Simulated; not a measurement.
What HF and r²SCAN cost for CH2FNTe

CH2FNTe (SMILES F[Te]1=NC1) has 6 atoms, and is taken here as neutral and with spin multiplicity 1. A run at the r²SCAN-D4/def2-SVP level (78 basis functions) needed 2.3 s, on 1 thread of an Arm Neoverse V1. Every run below took under ten seconds.

Neighbour distances include: Te–F 2.08 Å, N–Te 1.92 Å, C–Te 2.14 Å, C–N 1.40 Å. Single points, run with an electronic-structure code. Each run used 1 thread of an Arm Neoverse V1.

Method     Basis                    Energy (hartree)  Wall time  Notes
r²SCAN-D4  def2-SVP (78 functions)  −461.66449        2.3 s      no search from other starts; core potential
HF         STO-3G (44 functions)    −6737.27156       0.54 s

No ratio is drawn from the two times, since the runs differ in settings.

The r²SCAN-D4/def2-SVP run was launched with:
    dft run input.yaml --threads 1 --pin off --max-ram 2610MiB --events-out events.jsonl --progress --plain --runs-dir runs

Each time is the wall time of a single run on a host shared with other jobs, which makes it rough. The program was a development build of December 2026, and later builds may differ in speed. Unless noted, its times include a search for a lower state from other starts. The results hold for the settings shown, and need not be converged.
